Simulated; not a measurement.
# What PBE and r²SCAN cost for KHg2

The system is a crystal of composition KHg2. A run at the r²SCAN level (6 atoms, 10×10×10 k mesh) took 94 s, on 1 thread of an Intel Xeon Platinum 8488C (Sapphire Rapids). Every run below took under five minutes.

Cell: 6 atoms, space group I4_1/amd, edges of 9.860 Å, angles of 151.1°, 151.1° and 41.3°, 37.12 Å³ per atom. Single points with forces and stress, run with an electronic-structure code. Settings: a 10×10×10 k mesh; no spin polarisation. Each one ran with 1 thread of an Intel Xeon Platinum 8488C (Sapphire Rapids).
- PBE (plane waves to 420 eV with PAW; also bands on a path, DOS, Bader charges, populations and fields on a grid): 3.4 min; no gap, pressure 0.0 GPa, largest force 0.002 eV/Å
- r²SCAN (plane waves to 500 eV with PAW): 94 s; no gap, pressure −1.0 GPa, largest force 0.013 eV/Å

No cost ratio is given, since the runs differ in settings.

The r²SCAN run was launched with `dft run input.yaml --threads 1 --pin off --max-ram 2560MiB --backend cpu --events-out ev --progress --plain --runs-dir out`.

Each time is the wall time of a single run on a shared host, where other jobs can slow it. The program was a development build of December 2026, and later builds may differ in speed. Results belong to these settings; their convergence is not shown here.
